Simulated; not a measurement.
# What PBE and CCSD(T) cost for AlH5SeS

AlH5SeS has 8 atoms, and is taken here as neutral and with spin multiplicity 1. A run at the CCSD(T)/def2-TZVPP level (202 basis functions) needed 26 s, on 4 threads of an Intel Xeon at 2.6 GHz. Every run below took under a minute.

Neighbour distances include: Al–Se 2.70 Å, Al–S 2.22 Å, Se–H 1.47 Å, S–H 1.34 Å. The geometry need not be a minimum. Single points, run with an electronic-structure code. Hardware for each run: 4 threads of an Intel Xeon at 2.6 GHz.

| Method | Basis | Energy (hartree) | Correlation energy (hartree) | HOMO–LUMO gap (eV) | Wall time | Notes |
| --- | --- | --- | --- | --- | --- | --- |
| BLYP-D4 | def2-TZVPP (202 functions) | −3045.27328 | – | – | 1.2 s |  |
| PBE-D4 | def2-TZVPP (202 functions) | −3044.56083 | – | – | 1.1 s |  |
| B97M-V | def2-TZVPP (202 functions) | −3044.64566 | – | – | 4.6 s |  |
| r²SCAN-D4 | def2-TZVPP (202 functions) | −3045.16983 | – | – | 2.3 s |  |
| HF | STO-3G (41 functions) | −3008.65489 | – | – | 0.15 s |  |
| B3LYP-D4 | def2-TZVPP (202 functions) | −3045.32965 | – | – | 1.6 s |  |
| PBE0-D4 | def2-TZVPP (202 functions) | −3044.69895 | – | 6.08 | 1.9 s |  |
| ωB97M-V | def2-TZVPP (202 functions) | −3045.04514 | – | – | 4.5 s |  |
| PBE-QIDH | def2-TZVPP (202 functions) | −3044.20454 | – | – | 2.8 s | 19 frozen orbitals |
| MP2 | def2-QZVPP (379 functions) | −3043.21435 | −0.88704 | – | 9.5 s | 19 frozen orbitals |
| RPA@PBE | def2-TZVPP (202 functions) | −3043.17384 | −0.96115 | – | 2.2 s | 19 frozen orbitals |
| CCSD(T) | def2-TZVPP (202 functions) | −3042.89052 | −0.62934 | – | 26 s | 19 frozen orbitals |

On like hardware and at like settings, PBE-QIDH/def2-TZVPP took about 2.4 times as long as PBE-D4/def2-TZVPP, RPA@PBE/def2-TZVPP about 1.9 times and CCSD(T)/def2-TZVPP about 22 times. No ratio to PBE-D4/def2-TZVPP is drawn for MP2/def2-QZVPP, since the runs differ in settings.

The CCSD(T)/def2-TZVPP run was launched with `dft run in.yaml --threads 4 --pin off --events-out ev --progress --plain --max-ram 9574MiB`.

Each time is the wall time of a single run on a host shared with other jobs, which makes it rough. The program was a development build of December 2026, and later builds may differ in speed. Unless noted, its times include a search for a lower state from other starts. The results hold for the settings shown, and need not be converged.
